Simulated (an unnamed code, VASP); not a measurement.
# CsTlCl2 at 2 levels of theory: results, times and hardware

The system is a crystal of composition CsTlCl2. A relaxation of cell and atoms at the r²SCAN+rVV10 level (8 atoms, 4×4×4 k mesh) needed 64 s in the unnamed code, on 4 threads of an Arm Neoverse V1.

Starting cell: 8 atoms, space group I4/mcm, edges of 6.864 Å, angles of 109.2°, 109.2° and 109.9°, 31.11 Å³ per atom. Relaxation of cell and atoms, computed with the unnamed code. Further output: fields on a grid. Settings: plane waves to 500 eV with PAW; a 4×4×4 k mesh; no spin polarisation. r²SCAN+rVV10 took 64 s on 4 threads of an Arm Neoverse V1. Result: relaxed volume 31.03 Å³/atom, gap 2.96 eV.

The cell is the same as at the start above. Single point with forces and stress, computed with VASP 6.6.1. Settings: plane waves to 500 eV with PAW (Cl, Cs_sv, Tl_d); a 4×4×4 k mesh; no spin polarisation; PBEsol. Result: gap 2.70 eV, pressure 0.0 GPa.

The r²SCAN+rVV10 run was launched with `dft run input.yaml --threads 4 --pin off --max-ram 4608MiB --backend cpu --events-out ev --progress --plain --runs-dir out`.

Times are wall-clock times, each measured once on a host shared with other jobs, which makes it rough. The times of the unnamed code are those of a development build of December 2026. Gaps are read on the k mesh, which can miss the band edges. Results belong to these settings; their convergence is not shown here.
